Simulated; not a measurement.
# How long does PBE0 take for NbB7?

NbB7 has 8 atoms, and is taken here with a charge of +1 and with spin multiplicity 2. A run at the PBE0-D4/def2-TZVP level (257 basis functions) took 34 s, on 2 threads of an AMD EPYC 7R13 (Zen 3), building on an earlier run. Every run below took under a minute.

Neighbour distances: Nb–B 2.12 to 2.58 Å, B–B 1.57 to 1.93 Å. Single points, computed with an electronic-structure code. Settings: def2-TZVP (257 functions); unrestricted; no search from other starts; core potential; started from an earlier run. Each one ran with 2 threads of an AMD EPYC 7R13 (Zen 3).
- PBE-D4: 11 s; energy −230.25133 hartree
- PBE0-D4: 34 s; energy −230.22597 hartree

No cost ratio is given, because of a start from an earlier run.

The PBE0-D4 run was launched with `dft run in.yaml --threads 2 --pin off --events-out ev --progress --plain --max-ram 31744MiB --backend cpu`.

Times are wall-clock times, each measured once on a shared host, where other jobs can slow it. The program was a development build of December 2026, and later builds may differ in speed. Results belong to these settings; their convergence is not shown here.
